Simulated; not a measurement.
# InGa3As4: results and run times by method

The system is a crystal of composition InGa3As4. A run at the HSE06 level (8 atoms, 4×2×2 k mesh) needed 11 min, on 4 threads of an Intel Xeon at 2.5 GHz (Skylake/Cascade Lake).

Cell: 8 atoms, space group Amm2, edges of 4.085, 7.085 and 7.085 Å, angles of 70.5°, 90° and 90°, 24.16 Å³ per atom. Single points with forces, stress and bands on a path, run with an electronic-structure code. Settings: no spin polarisation. Hardware for each run: 4 threads of an Intel Xeon at 2.5 GHz (Skylake/Cascade Lake).

| Method | Basis | k mesh | Gap (eV) | Pressure (GPa) | Largest force (eV/Å) | Wall time | Notes |
| --- | --- | --- | --- | --- | --- | --- | --- |
| PBE | PAW, 420 eV | 6×4×4 | none | 2.6 | 0.061 | 67 s | also fields on a grid |
| r²SCAN | PAW, 500 eV | 6×4×4 | 0.40 | 0.0 | 0.003 | 63 s |  |
| HSE06 | PAW, 420 eV | 4×2×2 | 0.81 | 0.3 | 0.060 | 11 min |  |

No ratio to PBE is drawn for r²SCAN or HSE06, since the runs differ in settings.

Starting cell: 8 atoms, space group Amm2, edges of 4.141, 7.183 and 7.183 Å, angles of 70.5°, 90° and 90°, 25.18 Å³ per atom. Relaxation of cell and atoms, run with an electronic-structure code. Settings: plane waves to 500 eV with PAW; a 6×4×4 k mesh; no spin polarisation. r²SCAN took 3.6 min on 4 threads of an Intel Xeon at 2.5 GHz (Skylake/Cascade Lake). Result: relaxed volume 24.16 Å³/atom, gap 0.40 eV.

The HSE06 run was launched with `dft run input.yaml --threads 4 --pin off --max-ram 6451MiB --backend cpu --events-out ev --progress --plain --runs-dir out`.

Each time is the wall time of a single run on a shared host, where other jobs can slow it. The program was a development build of December 2026, and later builds may differ in speed. Gaps are read on the k mesh, which can miss the band edges. The results hold for the settings shown, and need not be converged.
